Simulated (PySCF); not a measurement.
# The cost of calculations on C4H10N2

C4H10N2 (SMILES NC1CCNC1) has 16 atoms, and is taken here as neutral and with spin multiplicity 1. A run at the M06-2X/ma-def2-SVP level (158 basis functions) finished in 11 s in PySCF, on 1 thread of an Intel Xeon 6975P-C (Granite Rapids). Every run below took under a minute.

Neighbour distances: C–N 1.45 Å, C–C 1.53 to 1.55 Å, N–H 1.02 Å, C–H 1.10 to 1.11 Å. Single points, computed with PySCF 2.14.0 (with in-house routines). Settings: density fitting. Each one ran with 1 thread of an Intel Xeon 6975P-C (Granite Rapids).

| Method | Basis | Energy (hartree) | HOMO–LUMO gap (eV) | Dipole (D) | Wall time |
| --- | --- | --- | --- | --- | --- |
| HF | 6-31G (74 functions) | −266.04551 | 15.33 | 2.38 | 0.49 s |
| M06-2X | ma-def2-SVP (158 functions) | −267.61255 | 8.14 | 1.95 | 11 s |

No cost ratio is given, since the runs differ in settings.

Each time is the wall time of a single run on a host shared with other jobs, which makes it rough. Results belong to these settings; their convergence is not shown here.
